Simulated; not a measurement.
The cost of calculations on SiNH7O

SiNH7O has 10 atoms, and is taken here as neutral and with spin multiplicity 1. A run at the CCSD(T)/def2-TZVPP level (202 basis functions) needed 58 s, on 2 threads of an Arm Neoverse V2. Every run below took under a minute.

Neighbour distances include: Si–O 1.65 Å, Si–N 1.70 Å, Si–H 1.48 to 1.49 Å, O–H 0.96 Å. No bond of normal length joins SiNH5O and H2, which come within 2.69 Å. Single points, run with an electronic-structure code. Hardware for each run: 2 threads of an Arm Neoverse V2.

Method     Basis                       Energy (hartree)  Correlation energy (hartree)  HOMO–LUMO gap (eV)  Wall time  Notes
LDA        def2-TZVPP (202 functions)  −421.58013        –                             –                   1.1 s
PBE-D4     def2-TZVPP (202 functions)  −423.48881        –                             –                   1.8 s
B97M-V     def2-TZVPP (202 functions)  −423.68822        –                             –                   9.0 s
r²SCAN-D4  def2-TZVPP (202 functions)  −423.70063        –                             –                   3.2 s
B3LYP-D4   def2-TZVPP (202 functions)  −423.83909        –                             –                   2.6 s
PBE0-D4    def2-TZVPP (202 functions)  −423.52606        –                             8.30                2.5 s
ωB97M-V    def2-TZVPP (202 functions)  −423.71389        –                             –                   8.0 s
PBE-QIDH   def2-TZVPP (202 functions)  −423.42615        –                             –                   4.4 s      7 frozen orbitals
MP2        def2-QZVPP (394 functions)  −423.12715        −0.66600                      –                   17 s       7 frozen orbitals
RPA@PBE    def2-TZVPP (202 functions)  −423.43888        −1.03395                      –                   4.6 s      7 frozen orbitals
CCSD(T)    def2-TZVPP (202 functions)  −423.11739        −0.67314                      –                   58 s       7 frozen orbitals

At the same numerical settings on the same kind of machine, PBE-QIDH/def2-TZVPP took about 2.4 times as long as PBE-D4/def2-TZVPP, RPA@PBE/def2-TZVPP about 2.5 times and CCSD(T)/def2-TZVPP about 32 times. No ratio to PBE-D4/def2-TZVPP is drawn for MP2/def2-QZVPP, since the runs differ in settings.

The CCSD(T)/def2-TZVPP run was launched with:
    dft run in.yaml --threads 2 --pin off --events-out ev --progress --plain --max-ram 4352MiB

Times are wall-clock times, each measured once on a host shared with other jobs, which makes it rough. The program was a development build of December 2026, and later builds may differ in speed. Unless noted, its times include a search for a lower state from other starts. Results belong to these settings; their convergence is not shown here.
